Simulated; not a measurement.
# C2H4N2Si at 11 levels of theory: results, times and hardware

C2H4N2Si (SMILES N=C[SiH]1C=N1) has 9 atoms, and is taken here as neutral and with spin multiplicity 1. A run at the CCSD(T)/def2-TZVPP level (222 basis functions) took 2.0 min, on 2 threads of an Arm Neoverse V1.

Neighbour distances include: Si–N 1.80 Å, Si–C 1.78 to 1.86 Å, C–N 1.27 Å, Si–H 1.47 Å. Single points, computed with an electronic-structure code. Hardware for each run: 2 threads of an Arm Neoverse V1.

| Method | Basis | Energy (hartree) | Correlation energy (hartree) | HOMO–LUMO gap (eV) | Dipole (D) | Wall time | Notes |
| --- | --- | --- | --- | --- | --- | --- | --- |
| LDA | def2-TZVPP (222 functions) | −474.84772 | – | 2.95 | – | 1.6 s |  |
| BLYP-D4 | def2-TZVPP (222 functions) | −477.57674 | – | 3.03 | – | 2.6 s |  |
| B97M-V | def2-TZVPP (222 functions) | −477.52729 | – | 3.47 | – | 13 s |  |
| r²SCAN-D4 | def2-TZVPP (222 functions) | −477.48395 | – | 3.37 | 2.07 | 6.0 s | also forces |
| HSE06-D4 | def2-TZVPP (222 functions) | −477.25951 | – | 4.34 | – | 4.0 s |  |
| PBE0-D4 | def2-TZVPP (222 functions) | −477.27598 | – | 5.11 | – | 3.7 s |  |
| r²SCAN0-D4 | def2-TZVPP (222 functions) | −477.44903 | – | 5.32 | – | 6.5 s |  |
| B2PLYP | def2-TZVPP (222 functions) | −477.34437 | – | – | – | 7.5 s | 9 frozen orbitals |
| MP2 | def2-QZVPP (418 functions) | −476.78904 | −0.87574 | – | – | 29 s | 9 frozen orbitals |
| RPA@PBE | def2-TZVPP (222 functions) | −477.16493 | −1.32923 | – | – | 8.0 s | 9 frozen orbitals |
| CCSD(T) | def2-TZVPP (222 functions) | −476.78662 | −0.89089 | – | – | 2.0 min | 9 frozen orbitals |

On like hardware and at like settings, B2PLYP/def2-TZVPP took about 4.6 times as long as LDA/def2-TZVPP, RPA@PBE/def2-TZVPP about 4.9 times and CCSD(T)/def2-TZVPP about 72 times. No ratio to LDA/def2-TZVPP is drawn for r²SCAN-D4/def2-TZVPP or MP2/def2-QZVPP, since the runs differ in settings.

The CCSD(T)/def2-TZVPP run was launched with `dft run in.yaml --threads 2 --pin off --events-out ev --progress --plain --max-ram 4352MiB`.

Times are wall-clock times, each measured once on a shared host, where other jobs can slow it. The program was a development build of December 2026, and later builds may differ in speed. Unless noted, its times include a search for a lower state from other starts. The results hold for the settings shown, and need not be converged.
